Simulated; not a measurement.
What HF and r²SCAN cost for CClLiO

CClLiO (SMILES Cl[C+]1[Li-][O]1) has 4 atoms, and is taken here as neutral and with spin multiplicity 1. A run at the r²SCAN-D4/def2-SVP level (55 basis functions) took 2.7 s, on 1 thread of an AMD EPYC (Zen 3).

Neighbour distances: C–Cl 1.80 Å, C–O 1.24 Å, Li–O 1.77 Å, Li–C 1.89 Å. Single points, run with an electronic-structure code. Each run used 1 thread of an AMD EPYC (Zen 3).

Method     Basis                    Energy (hartree)  Wall time  Notes
r²SCAN-D4  def2-SVP (55 functions)  −580.72363        2.7 s      no search from other starts
HF         STO-3G (24 functions)    −573.16840        0.33 s

No cost ratio is given, since the runs differ in settings.

The r²SCAN-D4/def2-SVP run was launched with:
    dft run input.yaml --threads 1 --pin off --max-ram 2610MiB --events-out events.jsonl --progress --plain --runs-dir runs

Each time is the wall time of a single run on a shared host, where other jobs can slow it. The times of the program are those of a development build of December 2026. Unless noted, its times include a search for a lower state from other starts. The results hold for the settings shown, and need not be converged.
